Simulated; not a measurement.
# How long does CCSD(T) take for C2H4FZn?

C2H4FZn (SMILES FC[CH2][Zn]) has 8 atoms, and is taken here as neutral and with spin multiplicity 2. A run at the CCSD(T)/def2-SVP level (93 basis functions) took 28 s, on 2 threads of an Arm Neoverse V2. Every run below took under a minute.

Neighbour distances: Zn–C 2.06 Å, C–F 1.41 Å, C–C 1.50 Å, C–H 1.10 Å. Single points, computed with an electronic-structure code. Settings: unrestricted. Each one ran with 2 threads of an Arm Neoverse V2.
- MP2 (def2-TZVPP, 213 functions; 8 frozen orbitals): 6.3 s; energy −1956.74791 hartree, correlation energy −1.41119 hartree
- CCSD(T) (def2-SVP, 93 functions; 8 frozen orbitals): 28 s; energy −1955.72396 hartree, correlation energy −0.84642 hartree

No ratio is drawn from the two times, since the runs differ in settings.

Another geometry was used too. Neighbour distances: Zn–C 2.25 Å, C–F 1.42 Å, C–C 1.50 Å, C–H 1.08 to 1.10 Å. Single point, run with an electronic-structure code. Settings: def2-SVP (93 functions); unrestricted; no search from other starts. r²SCAN-D4 took 2.3 s on 2 threads of an Arm Neoverse V2. Result: energy −1957.29585 hartree.

The CCSD(T)/def2-SVP run was launched with `dft run input.yaml --threads 2 --pin off --max-ram 4350MiB --events-out events.jsonl --progress --plain --runs-dir runs`.

Times are wall-clock times, each measured once on a host shared with other jobs, which makes it rough. The times of the program are those of a development build of December 2026. Unless noted, its times include a search for a lower state from other starts. The results hold for the settings shown, and need not be converged.
